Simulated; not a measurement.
# What PBE and r²SCAN cost for Y2Zr6O15

The system is a periodic cell of composition Y2Zr6O15. A relaxation of cell and atoms at the r²SCAN level (23 atoms, 2×4×4 k mesh) finished in 5.8 min, on 8 threads of an AMD EPYC 7R43 (Zen 3). Every run below took under ten minutes.

Starting cell: 23 atoms, space group P1, edges of 10.502, 5.035 and 5.063 Å, angles of 90°, 11.64 Å³ per atom. Relaxations of cell and atoms, run with an electronic-structure code. Settings: a 2×4×4 k mesh; no spin polarisation.

| Method | Basis | Relaxed volume (Å³/atom) | Gap (eV) | Wall time | Hardware |
| --- | --- | --- | --- | --- | --- |
| PBE | PAW (an earlier set), 420 eV | 12.78 | 3.29 | 1.8 min | 8 threads, Intel Xeon 6975P-C (Granite Rapids) |
| PBEsol | PAW (an earlier set), 420 eV | 12.35 | 3.21 | 3.0 min | 8 threads, Intel Xeon 6975P-C (Granite Rapids) |
| r²SCAN | PAW (an earlier set), 500 eV | 12.55 | 3.64 | 5.8 min | 8 threads, AMD EPYC 7R43 (Zen 3) |

No ratio to PBE is drawn for r²SCAN, since the runs differ in hardware and settings.

The r²SCAN run was launched with `dft run input.yaml --threads 8 --pin off --max-ram 24576MiB --backend cpu --events-out ev --progress --plain --runs-dir out`.

Times are wall-clock times, each measured once on a host shared with other jobs, which makes it rough. The times of the program are those of a development build of December 2026. Gaps are read on the k mesh, which can miss the band edges. Results belong to these settings; their convergence is not shown here.
